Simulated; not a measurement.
KAlO3 at 2 levels of theory: results, times and hardware

The system is a crystal of composition KAlO3. A run at the r²SCAN level (10 atoms, 8×6×4 k mesh) finished in 42 s, on 1 thread of an Intel Xeon at 2.7 GHz. Every run below took under a minute.

Starting cell: 10 atoms, space group Pmmn, edges of 3.200, 5.400 and 8.800 Å, angles of 90°, 15.21 Å³ per atom. Relaxation of cell and atoms, run with an electronic-structure code. Settings: plane waves to 420 eV with PAW; a 5×3×2 k mesh; no spin polarisation. PBE took 31 s on 1 thread of an Intel Xeon at 2.7 GHz. Result: relaxed volume 14.27 Å³/atom, gap 2.29 eV.

Another cell: 10 atoms, space group Pmmn, edges of 3.166, 5.605 and 7.948 Å, angles of 90°, 14.10 Å³ per atom. Single point with forces and stress, run with an electronic-structure code. Settings: plane waves to 500 eV with PAW; an 8×6×4 k mesh; no spin polarisation. r²SCAN took 42 s on 1 thread of an Intel Xeon at 2.7 GHz. Result: gap 2.96 eV, pressure −3.6 GPa, largest force 0.350 eV/Å.

The r²SCAN run was launched with:
    dft run input.yaml --threads 1 --pin off --max-ram 2560MiB --backend cpu --events-out ev --progress --plain --runs-dir out

Each time is the wall time of a single run on a host shared with other jobs, which makes it rough. The times of the program are those of a development build of December 2026. Gaps are read on the k mesh, which can miss the band edges. The results hold for the settings shown, and need not be converged.
